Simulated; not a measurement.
How long does PBE0 take for C3H5BN2O?

C3H5BN2O (SMILES Bc1cncn1O) has 12 atoms, and is taken here as neutral and with spin multiplicity 3, which need not be its ground state. A run at the PBE0/def2-SVPD level (183 basis functions) took 20 s, on 2 threads of an Intel Xeon at 2.5 GHz (Skylake/Cascade Lake). Every run below took under a minute.

Neighbour distances include: N–O 1.35 Å, C–N 1.33 to 1.39 Å, C–C 1.40 Å, B–C 1.51 Å. Single point, run with an electronic-structure code. Settings: def2-SVPD (183 functions); unrestricted. PBE0 took 20 s on 2 threads of an Intel Xeon at 2.5 GHz (Skylake/Cascade Lake). Result: energy −326.11731 hartree.

Another geometry was used too. Neighbour distances include: N–O 1.38 Å, C–N 1.32 to 1.38 Å, C–C 1.39 Å, B–C 1.52 Å. Single point, run with an electronic-structure code. Settings: def2-SVP (123 functions); unrestricted; no search from other starts. r²SCAN-D4 took 8.4 s on 2 threads of an Intel Xeon at 2.5 GHz (Skylake/Cascade Lake). Result: energy −326.27512 hartree.

The PBE0/def2-SVPD run was launched with:
    dft run input.yaml --threads 2 --pin off --max-ram 5220MiB --events-out events.jsonl --progress --plain --runs-dir runs

Times are wall-clock times, each measured once on a host shared with other jobs, which makes it rough. The times of the program are those of a development build of December 2026. Unless noted, its times include a search for a lower state from other starts. Results belong to these settings; their convergence is not shown here.
